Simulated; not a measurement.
# Ca3Yb: results and run times by method

The system is a crystal of composition Ca3Yb. A run at the r²SCAN level (4 atoms, 12×12×4 k mesh) needed 82 s, on 1 thread of an Arm Neoverse V2. Every run below took under five minutes.

Cell: 4 atoms, space group P-6m2, edges of 3.851, 3.851 and 12.701 Å, angles of 90°, 90° and 120°, 40.78 Å³ per atom. Single points with forces and stress, run with an electronic-structure code. Settings: a 12×12×4 k mesh; no spin polarisation. Each run used 1 thread of an Arm Neoverse V2.

| Method | Basis | Gap (eV) | Pressure (GPa) | Largest force (eV/Å) | Wall time | Notes |
| --- | --- | --- | --- | --- | --- | --- |
| PBE | PAW, 420 eV | none | 0.0 | 0.001 | 1.8 min | also bands on a path, DOS, Bader charges, populations and fields on a grid |
| r²SCAN | PAW, 500 eV | none | 0.3 | 0.020 | 82 s |  |

No ratio is drawn from the two times, since the runs differ in settings.

The r²SCAN run was launched with `dft run input.yaml --threads 1 --pin off --max-ram 2560MiB --backend cpu --events-out ev --progress --plain --runs-dir out`.

Times are wall-clock times, each measured once on a shared host, where other jobs can slow it. The program was a development build of December 2026, and later builds may differ in speed. The results hold for the settings shown, and need not be converged.
